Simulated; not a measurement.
# What PBE and PBE0 cost for Ca3Se3

Ca3Se3 has 6 atoms, and is taken here with a charge of −1 and with spin multiplicity 2. A run at the PBE0-D4/def2-TZVPD level (279 basis functions) needed 9.5 s, on one NVIDIA H100 GPU and 2 threads of an AMD EPYC 7R13 (Zen 3). Every run below took under a minute.

Neighbour distances: Ca–Se 2.59 to 3.00 Å, Ca–Ca 3.56 Å. Single points, run with an electronic-structure code. Settings: unrestricted; no search from other starts.

| Method | Basis | Energy (hartree) | Wall time | Hardware | Notes |
| --- | --- | --- | --- | --- | --- |
| LDA | def2-TZVPD (279 functions) | −9222.07746 | 8.5 s | 1 × NVIDIA H100 + 2 threads, AMD EPYC 7R13 (Zen 3) | started from an earlier run |
| PBE-D4 | def2-TZVPD (279 functions) | −9236.09026 | 10 s | 1 × NVIDIA H100 + 2 threads, AMD EPYC 7R13 (Zen 3) | started from an earlier run |
| PBE0-D4 | def2-SVP (168 functions) | −9235.31462 | 12 s | 4 threads, Arm Neoverse V1 |  |
| PBE0-D4 | def2-TZVPD (279 functions) | −9236.45341 | 9.5 s | 1 × NVIDIA H100 + 2 threads, AMD EPYC 7R13 (Zen 3) |  |

No ratio to PBE-D4/def2-TZVPD is drawn for PBE0-D4/def2-SVP or PBE0-D4/def2-TZVPD, since the runs differ in hardware or settings. The highest filled level lies above zero in at least one run, where the extra charge is then held only by the finite basis.

The PBE0-D4/def2-TZVPD run was launched with `dft run in.yaml --threads 2 --pin off --events-out ev --progress --plain --max-ram 32768MiB --backend cuda --devices 0, --max-vram 18GiB`.

Times are wall-clock times, each measured once on a shared host, where other jobs can slow it. Other jobs may have used the GPU too. The times of the program are those of a development build of December 2026. The results hold for the settings shown, and need not be converged.
